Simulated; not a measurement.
# C6H7NS: results and run times by method

C6H7NS (SMILES C=Cc1nc(C)cs1) has 15 atoms, and is taken here as neutral and with spin multiplicity 1. A run at the CCSD(T)/def2-SVP level (151 basis functions) needed 42 s, on 2 threads of an Intel Xeon Platinum 8375C (Ice Lake).

Neighbour distances: C–S 1.72 to 1.76 Å, C–N 1.31 to 1.37 Å, C–C 1.34 to 1.50 Å, C–H 1.09 to 1.10 Å. Single points, run with an electronic-structure code. Hardware for each run: 2 threads of an Intel Xeon Platinum 8375C (Ice Lake).
- MP2 (def2-TZVPP, 357 functions; 12 frozen orbitals): 20 s; energy −684.69152 hartree, correlation energy −1.34134 hartree
- CCSD(T) (def2-SVP, 151 functions; 12 frozen orbitals): 42 s; energy −684.08913 hartree, correlation energy −1.19642 hartree

No cost ratio is given, since the runs differ in settings.

Another geometry was used too. Neighbour distances: C–S 1.72 to 1.76 Å, C–N 1.29 to 1.35 Å, C–C 1.33 to 1.49 Å, C–H 1.07 to 1.09 Å. Single point, run with an electronic-structure code. Settings: def2-SVP (151 functions); no search from other starts. r²SCAN-D4 took 2.6 s on 2 threads of an Intel Xeon Platinum 8375C (Ice Lake). Result: energy −685.24805 hartree, HOMO–LUMO gap 3.55 eV.

The CCSD(T)/def2-SVP run was launched with `dft run input.yaml --threads 2 --pin off --max-ram 5220MiB --events-out events.jsonl --progress --plain --runs-dir runs`.

Each time is the wall time of a single run on a shared host, where other jobs can slow it. The times of the program are those of a development build of December 2026. Unless noted, its times include a search for a lower state from other starts. Results belong to these settings; their convergence is not shown here.
